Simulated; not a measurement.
Timings for AlBS: PBE, CCSD(T) and more

AlBS has 3 atoms, and is taken here as neutral and with spin multiplicity 1. A run at the CCSD(T)/def2-QZVPP level (197 basis functions) took 18 s, on 1 thread of an Arm Neoverse V1. Every run below took under a minute.

Neighbour distances: B–S 1.62 Å, Al–B 2.23 Å. Single points, computed with an electronic-structure code.

Method    Basis                       Energy (hartree)  Correlation energy (hartree)  Wall time  Hardware                                            Notes
PBE       cc-pVDZ (50 functions)      −665.10542        –                             1.2 s      1 thread, AMD EPYC 7R13 (Zen 3)                     unrestricted
r²SCAN    cc-pVDZ (50 functions)      −665.37455        –                             3.4 s      1 thread, AMD EPYC 7R13 (Zen 3)                     unrestricted
HF        cc-pVDZ (50 functions)      −664.12998        –                             1.2 s      1 thread, AMD EPYC 7R13 (Zen 3)                     unrestricted
B3LYP     cc-pVDZ (50 functions)      −665.49355        –                             1.5 s      1 thread, AMD EPYC 7R13 (Zen 3)                     unrestricted
PBE0      cc-pVDZ (50 functions)      −665.16295        –                             1.6 s      1 thread, AMD EPYC 7R13 (Zen 3)                     unrestricted
ωB97M-V   cc-pVDZ (50 functions)      −665.41602        –                             5.5 s      1 thread, AMD EPYC 7R13 (Zen 3)                     unrestricted
B2PLYP    cc-pVDZ (50 functions)      −665.17255        –                             3.2 s      1 thread, AMD EPYC 7R13 (Zen 3)                     11 frozen orbitals; unrestricted
RPA@PBE   cc-pVDZ (50 functions)      −664.53681        −0.42863                      1.4 s      1 thread, AMD EPYC 7R13 (Zen 3)                     11 frozen orbitals; unrestricted
CCSD(T)   cc-pVDZ (50 functions)      −664.41634        −0.28713                      0.94 s     1 thread, AMD EPYC 7R13 (Zen 3)                     11 frozen orbitals
CCSD(T)   def2-QZVPP (197 functions)  −664.53650        −0.37471                      18 s       1 thread, Arm Neoverse V1                           11 frozen orbitals
CCSDT(Q)  cc-pVDZ (50 functions)      −664.41847        −0.28926                      7.0 s      1 thread, AMD EPYC 7R13 (Zen 3)                     11 frozen orbitals
CCSDTQ    cc-pVDZ (50 functions)      −664.41837        −0.28916                      27 s       1 × NVIDIA H100 + 2 threads, AMD EPYC 7R13 (Zen 3)  11 frozen orbitals

No ratio to PBE/cc-pVDZ is drawn for the higher levels, because of different hardware or settings or searches for a lower state. ⟨S²⟩ of the unrestricted determinant reaches 0.21, against 0.00 for a pure spin state. CCSDTQ/cc-pVDZ lies 2.03 millihartree below CCSD(T)/cc-pVDZ.

The CCSD(T)/def2-QZVPP run was launched with:
    dft run in.yaml --threads 1 --pin off --events-out ev --progress --plain --max-ram 2393MiB

Times are wall-clock times, each measured once on a host shared with other jobs, which makes it rough. Other jobs may have used the GPU too. The program was a development build of December 2026, and later builds may differ in speed. Unless noted, its times include a search for a lower state from other starts. Results belong to these settings; their convergence is not shown here.
